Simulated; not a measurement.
# C2H5AlCl at 2 levels of theory: results, times and hardware

C2H5AlCl has 9 atoms, and is taken here as neutral and with spin multiplicity 2. A run at the r²SCAN-D4/def2-SVP level (89 basis functions) needed 3.3 s, on 2 threads of an Arm Neoverse V1. Every run below took under ten seconds.

Neighbour distances include: Al–Cl 2.03 Å, Al–C 2.09 Å, C–C 1.48 Å, Al–H 1.53 Å. Single points, computed with an electronic-structure code. Settings: unrestricted. Hardware for each run: 2 threads of an Arm Neoverse V1.

| Method | Basis | Energy (hartree) | Wall time | Notes |
| --- | --- | --- | --- | --- |
| r²SCAN-D4 | def2-SVP (89 functions) | −781.47975 | 3.3 s | no search from other starts |
| HF | STO-3G (33 functions) | −771.34336 | 0.18 s |  |

No cost ratio is given, since the runs differ in settings.

The r²SCAN-D4/def2-SVP run was launched with `dft run input.yaml --threads 2 --pin off --max-ram 4350MiB --events-out events.jsonl --progress --plain --runs-dir runs`.

Times are wall-clock times, each measured once on a host shared with other jobs, which makes it rough. The program was a development build of December 2026, and later builds may differ in speed. Unless noted, its times include a search for a lower state from other starts. The results hold for the settings shown, and need not be converged.
